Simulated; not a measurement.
Timings for CH4BN2: PBE, CCSD(T) and more

CH4BN2 has 8 atoms, and is taken here as neutral and with spin multiplicity 2. A run at the CCSD(T)/def2-SVP level (76 basis functions) finished in 17 s, on 1 thread of an Arm Neoverse V1. Every run below took under a minute.

Neighbour distances include: C–N 1.37 to 1.47 Å, B–N 1.34 Å, B–C 1.64 Å, N–H 1.01 to 1.03 Å. Single points, run with an electronic-structure code. Settings: def2-SVP (76 functions); unrestricted. Hardware for each run: 1 thread of an Arm Neoverse V1.

Method   Energy (hartree)  Correlation energy (hartree)  Wall time  Notes
PBE      −174.43156        –                             2.9 s
r²SCAN   −174.54926        –                             6.3 s
HF       −173.57356        –                             0.99 s
B3LYP    −174.65553        –                             3.6 s
ωB97M-V  −174.57499        –                             14 s
MP2      −174.09344        −0.51988                      1.2 s      4 frozen orbitals
CCSD(T)  −174.15158        −0.57801                      17 s       4 frozen orbitals

No ratio to PBE is drawn for the higher levels, because of different settings or searches for a lower state. MP2 gives 90 % of the correlation energy of CCSD(T).

The CCSD(T) run was launched with:
    dft run input.yaml --threads 1 --pin off --max-ram 3480MiB --events-out events.jsonl --progress --plain --runs-dir runs

Each time is the wall time of a single run on a host shared with other jobs, which makes it rough. The times of the program are those of a development build of December 2026. Unless noted, its times include a search for a lower state from other starts. The results hold for the settings shown, and need not be converged.
